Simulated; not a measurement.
# The cost of calculations on BNH2Br

BNH2Br (SMILES [NH-]BBr) has 5 atoms, and is taken here with a charge of −1 and with spin multiplicity 1. A run at the CCSD(T)/def2-TZVPPD level (165 basis functions) took 4.8 min, on 2 threads of an Arm Neoverse V1. Every run below took under five minutes.

Neighbour distances: B–Br 2.17 Å, B–N 1.32 Å, N–H 0.99 Å, B–H 1.20 Å. The geometry need not be a minimum. Single points with forces, computed with an electronic-structure code. Settings: def2-TZVPPD (165 functions). Each run used 2 threads of an Arm Neoverse V1.
- PBE-D4: 2.2 s; energy −2654.59930 hartree
- r²SCAN-D4: 4.5 s; energy −2655.02760 hartree
- PBE0-D4: 3.5 s; energy −2654.69229 hartree, HOMO–LUMO gap 5.16 eV
- ωB97M-V: 11 s; energy −2654.91348 hartree
- CCSD(T) (11 frozen orbitals): 4.8 min; energy −2653.46524 hartree, correlation energy −0.64684 hartree

At the same numerical settings on the same kind of machine, r²SCAN-D4 took about 2.1 times as long as PBE-D4, ωB97M-V about 5.1 times and CCSD(T) about 130 times.

The CCSD(T) run was launched with `dft run in.yaml --threads 2 --pin off --events-out ev --progress --plain --max-ram 3481MiB`.

Each time is the wall time of a single run on a shared host, where other jobs can slow it. The times of the program are those of a development build of December 2026. Unless noted, its times include a search for a lower state from other starts. Results belong to these settings; their convergence is not shown here.
